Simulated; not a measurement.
CH3BrGe: results and run times by method

CH3BrGe (SMILES [CH3][Ge][Br]) has 6 atoms, and is taken here as neutral and with spin multiplicity 3, which need not be its ground state. A run at the PBE0/def2-TZVPD level (175 basis functions) took 16 s, on 1 thread of an Arm Neoverse V1. Every run below took under a minute.

Neighbour distances: Ge–Br 2.38 Å, Ge–C 1.99 Å, C–H 1.10 Å. Single point, run with an electronic-structure code. Settings: def2-TZVPD (175 functions); unrestricted. PBE0 took 16 s on 1 thread of an Arm Neoverse V1. Result: energy −4690.43948 hartree.

Another geometry was used too. Neighbour distances: Ge–Br 2.35 Å, Ge–C 2.04 Å, C–H 1.09 Å. Single point, computed with an electronic-structure code. Settings: def2-SVP (93 functions); unrestricted; no search from other starts. r²SCAN-D4 took 5.7 s on 1 thread of an Arm Neoverse V1. Result: energy −4690.39263 hartree.

The PBE0/def2-TZVPD run was launched with:
    dft run input.yaml --threads 1 --pin off --max-ram 2610MiB --events-out events.jsonl --progress --plain --runs-dir runs

Each time is the wall time of a single run on a host shared with other jobs, which makes it rough. The program was a development build of December 2026, and later builds may differ in speed. Unless noted, its times include a search for a lower state from other starts. The results hold for the settings shown, and need not be converged.
